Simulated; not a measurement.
# The cost of calculations on C2H6O2Sn

C2H6O2Sn (SMILES C[O][Sn][O]C) has 11 atoms, and is taken here as neutral and with spin multiplicity 3, which need not be its ground state. A run at the r²SCAN-D4/def2-SVP level (112 basis functions) finished in 5.4 s, on 2 threads of an Arm Neoverse V2. Every run below took under ten seconds.

Neighbour distances: Sn–O 2.02 Å, C–O 1.40 Å, C–H 1.09 Å. Single point, run with an electronic-structure code. Settings: def2-SVP (112 functions); unrestricted; no search from other starts; core potential. r²SCAN-D4 took 5.4 s on 2 threads of an Arm Neoverse V2. Result: energy −444.21929 hartree.

Another geometry was used too. Neighbour distances: Sn–O 1.97 Å, C–O 1.40 Å, C–H 1.10 Å. Single point with forces, computed with an electronic-structure code. Settings: def2-mTZVPP (152 functions); restricted open-shell; core potential. HF took 2.5 s on 4 threads of an Arm Neoverse V2. Result: energy −442.30150 hartree, dipole 0.53 D.

The r²SCAN-D4/def2-SVP run was launched with `dft run input.yaml --threads 2 --pin off --max-ram 5220MiB --events-out events.jsonl --progress --plain --runs-dir runs`.

Each time is the wall time of a single run on a shared host, where other jobs can slow it. The program was a development build of December 2026, and later builds may differ in speed. Unless noted, its times include a search for a lower state from other starts. Results belong to these settings; their convergence is not shown here.
